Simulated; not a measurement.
# Timings for C4H9AlClN: r²SCAN, CCSD(T) and more

C4H9AlClN (SMILES [Cl][AlH][N]1CCCC1) has 16 atoms, and is taken here as neutral and with spin multiplicity 1. A run at the CCSD(T)/def2-SVP level (151 basis functions) needed 19 s, on 2 threads of an Intel Xeon 6975P-C (Granite Rapids). Every run below took under a minute.

Neighbour distances include: Al–Cl 2.11 Å, Al–N 1.77 Å, C–N 1.45 Å, C–C 1.54 Å. Single points, computed with an electronic-structure code. Each one ran with 2 threads of an Intel Xeon 6975P-C (Granite Rapids).
- PBE0 (def2-SVPD, 223 functions; also forces): 7.5 s; energy −914.44837 hartree, HOMO–LUMO gap 6.08 eV, dipole 2.33 D
- MP2 (def2-TZVPP, 365 functions; 15 frozen orbitals): 12 s; energy −913.92982 hartree, correlation energy −1.15425 hartree
- CCSD(T) (def2-SVP, 151 functions; 15 frozen orbitals): 19 s; energy −913.32465 hartree, correlation energy −1.02202 hartree

No ratio to PBE0/def2-SVPD is drawn for MP2/def2-TZVPP or CCSD(T)/def2-SVP, since the runs differ in settings.

Another geometry was used too. Neighbour distances include: Al–Cl 2.03 Å, Al–N 1.79 Å, C–N 1.46 Å, C–C 1.54 Å. Single point, computed with an electronic-structure code. Settings: def2-SVP (151 functions); no search from other starts. r²SCAN-D4 took 2.2 s on 2 threads of an Intel Xeon 6975P-C (Granite Rapids). Result: energy −914.74014 hartree.

The CCSD(T)/def2-SVP run was launched with `dft run input.yaml --threads 2 --pin off --max-ram 5220MiB --events-out events.jsonl --progress --plain --runs-dir runs`.

Times are wall-clock times, each measured once on a shared host, where other jobs can slow it. The program was a development build of December 2026, and later builds may differ in speed. Unless noted, its times include a search for a lower state from other starts. Results belong to these settings; their convergence is not shown here.
